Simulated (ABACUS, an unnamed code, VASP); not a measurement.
# W at 9 levels of theory: results, times and hardware

The system is a crystal of composition W. A relaxation of cell and atoms at the B3LYP level (1 atom, 6×6×6 k mesh) needed 95 min in VASP, with 1 MPI rank on an Intel Xeon Platinum 8259CL (Cascade Lake).

Starting cell: 1 atom, space group Im-3m, edges of 2.741 Å, angles of 109.5°, 15.85 Å³ per atom. Relaxations of cell and atoms, run with VASP 6.6.1. Settings: no spin polarisation.

| Method | Basis | k mesh | Relaxed volume (Å³/atom) | Gap (eV) | Wall time | Hardware | Notes |
| --- | --- | --- | --- | --- | --- | --- | --- |
| PBE | PAW (W_sv), 600 eV | 12×12×12 | 16.18 | none | 19 s | 1 MPI rank, Intel Xeon Platinum 8488C (Sapphire Rapids) |  |
| revPBE | PAW (W_sv), 600 eV | 12×12×12 | 16.32 | none | 20 s | 1 MPI rank, Intel Xeon Platinum 8488C (Sapphire Rapids) |  |
| SCAN | PAW (W_sv), 600 eV | 12×12×12 | 15.66 | none | 2.3 min | 1 MPI rank, Intel Xeon Platinum 8488C (Sapphire Rapids) |  |
| r²SCAN | PAW (W_sv), 600 eV | 12×12×12 | 15.98 | none | 83 s | 1 MPI rank, Intel Xeon Platinum 8488C (Sapphire Rapids) |  |
| HF | PAW (W_sv), 500 eV | 6×6×6 | 16.24 | none | 35 min | 1 MPI rank, Intel Xeon |  |
| B3LYP | PAW (W_sv), 600 eV | 6×6×6 | 16.22 | none | 95 min | 1 MPI rank, Intel Xeon Platinum 8259CL (Cascade Lake) |  |
| HSE06 | PAW (W_sv), 500 eV | 6×6×6 | 15.67 | none | 28 min | 1 MPI rank, Intel Xeon Platinum 8488C (Sapphire Rapids) |  |
| PBE0 | PAW (W_sv), 600 eV | 6×6×6 | 15.68 | none | 20 min | 1 MPI rank, Intel Xeon Platinum 8488C (Sapphire Rapids) | PRECFOCK = Fast |

No ratio to PBE is drawn for the higher levels, because of different hardware or settings or possibly different numbers of steps. The cell relaxes to 15.98 Å³ per atom with r²SCAN, against 16.18 with PBE. The times of HF and HSE06 include a first relaxation with PBE, which took 6.9 s and 5.9 s. The times of B3LYP and PBE0 include a first step with PBE, which took 3.9 s and 3.0 s.

The cell is the same as at the start above. Single points with forces and stress, run with the unnamed code. Settings: no spin polarisation.

| Method | Basis | k mesh | Gap (eV) | Pressure (GPa) | Hardware | Notes |
| --- | --- | --- | --- | --- | --- | --- |
| PBE | PAW, 420 eV | 6×6×6 | none | 3.7 | 1 thread, Intel Xeon at 2.3 GHz |  |
| r²SCAN | PAW, 500 eV | 12×12×12 | none | 1.5 | 2 threads, Intel Xeon at 2.7 GHz | also bands on a path, fields on a grid and band characters |
| HF | PAW, 420 eV | 6×6×6 | – | 12.5 | 2 threads, Intel Xeon at 2.7 GHz |  |
| B3LYP | PAW, 420 eV | 6×6×6 | none | 6.7 | 2 threads, Intel Xeon at 2.7 GHz |  |
| PBE0 | PAW, 420 eV | 8×8×8 | none | −0.3 | 1 × NVIDIA H100 + 2 threads, AMD EPYC 7R13 (Zen 3) | also fields on a grid |

No ratio to PBE is drawn for r²SCAN, B3LYP or PBE0, since the runs differ in hardware and settings.

The cell is the same as above. Single points with stress, computed with ABACUS 3.10.1. Settings: no spin polarisation.

| Method | Basis | k mesh | Gap (eV) | Pressure (GPa) | Hardware |
| --- | --- | --- | --- | --- | --- |
| PBEsol | PseudoDojo NC SR 0.4.1 PBEsol standard, 1007 eV | 12×12×12 | none | −2.8 | 4 MPI ranks, Intel Xeon Platinum 8488C (Sapphire Rapids) |
| r²SCAN | SG15 ONCV 1.2 PBE, 1170 eV | 8×8×8 | none | −10.7 | 4 MPI ranks, Intel Xeon Platinum 8259CL (Cascade Lake) |

Each step of the B3LYP (VASP) run was launched with `mpirun -np 1 vasp_std > vasp.out`.

Each time is the wall time of a single run on a host shared with other jobs, which makes it rough. The 6×6×6 mesh is coarse, and a denser one would cost more. The results hold for the settings shown, and need not be converged.
